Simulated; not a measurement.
# The cost of calculations on Sn10H15

Sn10H15 has 25 atoms, and is taken here with a charge of +1 and with spin multiplicity 1. A run at the CCSD/STO-3G level (285 basis functions) needed 12 s, on one NVIDIA H100 GPU and 2 threads of an AMD EPYC 7R13 (Zen 3).

Neighbour distances: Sn–Sn 2.81 to 2.86 Å, Sn–H 1.73 to 1.74 Å. Single points, computed with an electronic-structure code. Settings: no search from other starts. Each run used one NVIDIA H100 GPU and 2 threads of an AMD EPYC 7R13 (Zen 3).

| Method | Basis | Energy (hartree) | Correlation energy (hartree) | HOMO–LUMO gap (eV) | Wall time | Notes |
| --- | --- | --- | --- | --- | --- | --- |
| PBE-D4 | def2-TZVP (590 functions) | −2151.95357 | – | 1.65 | 7.5 s | density fitting; core potential; started from an earlier run; also forces |
| r²SCAN-D4 | def2-TZVP (590 functions) | −2152.77933 | – | 1.84 | 9.5 s | density fitting; core potential; started from an earlier run; also forces |
| HF | STO-3G (285 functions) | −59642.18679 | – | 8.10 | 5.5 s |  |
| PBE0-D4 | def2-TZVP (590 functions) | −2152.06167 | – | 2.95 | 6.5 s | density fitting; core potential; started from an earlier run |
| ωB97M-V | def2-TZVP (590 functions) | −2151.42824 | – | 6.22 | 13 s | density fitting; core potential; started from an earlier run |
| MP2 | def2-TZVP (590 functions) | −2145.37736 | −3.21157 | – | 8.5 s | 40 frozen orbitals; core potential; started from an earlier run |
| RPA@PBE | def2-TZVP (590 functions) | −2146.53512 | −4.58267 | – | 12 s | 40 frozen orbitals; core potential; started from an earlier run |
| CCSD | STO-3G (285 functions) | −59642.59841 | −0.41162 | – | 12 s | 180 frozen orbitals |

No ratio to PBE-D4/def2-TZVP is drawn for the higher levels, because of different settings or a start from an earlier run.

The CCSD/STO-3G run was launched with `dft run in.yaml --threads 2 --pin off --events-out ev --progress --plain --max-ram 22528MiB --backend cuda --devices 0, --max-vram 18GiB`.

Each time is the wall time of a single run on a shared host, where other jobs can slow it. Other jobs may have used the GPU too. The times of the program are those of a development build of December 2026. Results belong to these settings; their convergence is not shown here.
